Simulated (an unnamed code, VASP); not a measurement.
# How long does r²SCAN take for Be5Pt?

The system is a crystal of composition Be5Pt. A relaxation of cell and atoms at the r²SCAN+rVV10 level (6 atoms, 8×8×8 k mesh) finished in 41 min in VASP, with 1 MPI rank on an AMD EPYC (Zen 5).

Starting cell: 6 atoms, space group Cmmm, edges of 3.284, 5.374 and 5.374 Å, angles of 36.1°, 90° and 90°, 9.32 Å³ per atom. Relaxation of cell and atoms, run with VASP 6.6.1. Settings: plane waves to 660 eV with PAW (Be, Pt); an 8×8×8 k mesh; no spin polarisation. r²SCAN+rVV10 took 41 min with 1 MPI rank on an AMD EPYC (Zen 5). Result: relaxed volume 9.41 Å³/atom, no gap.

The time of r²SCAN+rVV10 includes a first relaxation with PBE, which took 8.1 min.

Starting cell: 6 atoms, space group Amm2, edges of 3.776, 6.146 and 6.146 Å, angles of 21.8°, 90° and 90°, 8.83 Å³ per atom. Relaxation of cell and atoms, run with the unnamed code. Settings: plane waves to 420 eV with PAW; a 6×10×10 k mesh; no spin polarisation; PBEsol. Result: relaxed volume 9.32 Å³/atom, no gap.

Each step of the r²SCAN+rVV10 run was launched with `mpirun -np 1 vasp_std > vasp.out`.

Times are wall-clock times, each measured once on a host shared with other jobs, which makes it rough. The unnamed code was a development build of December 2026. Results belong to these settings; their convergence is not shown here.
